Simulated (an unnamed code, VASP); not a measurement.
# GeSi17N24: results and run times by method

The system is a supercell of composition GeSi17N24. A relaxation of the atoms at the HSE06 level (42 atoms, 1×1×1 shifted k mesh) finished in the unnamed code, on one NVIDIA GB200 GPU and 8 threads of an Arm Neoverse V2.

Cell: 42 atoms, edges of 7.604, 7.604 and 8.719 Å, angles of 90°, 90° and 120°, 10.40 Å³ per atom. Single points with forces and stress, computed with VASP 6.6.1. Settings: a 3×3×2 k mesh; no spin polarisation.

| Method | Basis | Gap (eV) | Pressure (GPa) | Largest force (eV/Å) | Wall time | Hardware | Notes |
| --- | --- | --- | --- | --- | --- | --- | --- |
| PBE | PAW (Ge_d, N, Si), 520 eV | 4.25 | 7.6 | 0.036 | 21 min | 1 MPI rank, AMD EPYC (Zen 5) |  |
| r²SCAN | PAW (Ge_d, N, Si), 580 eV | 4.87 | 2.2 | 0.084 | 15 min | 4 MPI ranks, Intel Xeon Platinum 8559C (Emerald Rapids) | also field gradients |

No ratio is drawn from the two times, since the runs differ in hardware and settings. The time of r²SCAN includes a first step with PBE, which took 5.8 min.

Another structure of this composition, at the start: 42 atoms, edges of 7.625, 7.625 and 8.731 Å, angles of 90°, 90° and 120°, 10.47 Å³ per atom. Relaxation of the atoms, run with the unnamed code. Further output: populations and analysis of states. Settings: plane waves to 420 eV with PAW; a 1×1×1 shifted k mesh; no spin polarisation; symmetry off. HSE06 result: gap 6.63 eV.

The HSE06 run was launched with `dft run in.yaml --threads 8 --pin off --max-ram 118750MiB --runs-dir r --events-out ev --progress --plain --backend cuda --devices 0, --max-vram 170GiB`.

Each time is the wall time of a single run on a host shared with other jobs, which makes it rough. The unnamed code was a development build of December 2026. Gaps lie between the cell's highest filled and lowest empty level on the k mesh. The 1×1×1 mesh is coarse, and a denser one would cost more. Results belong to these settings; their convergence is not shown here.
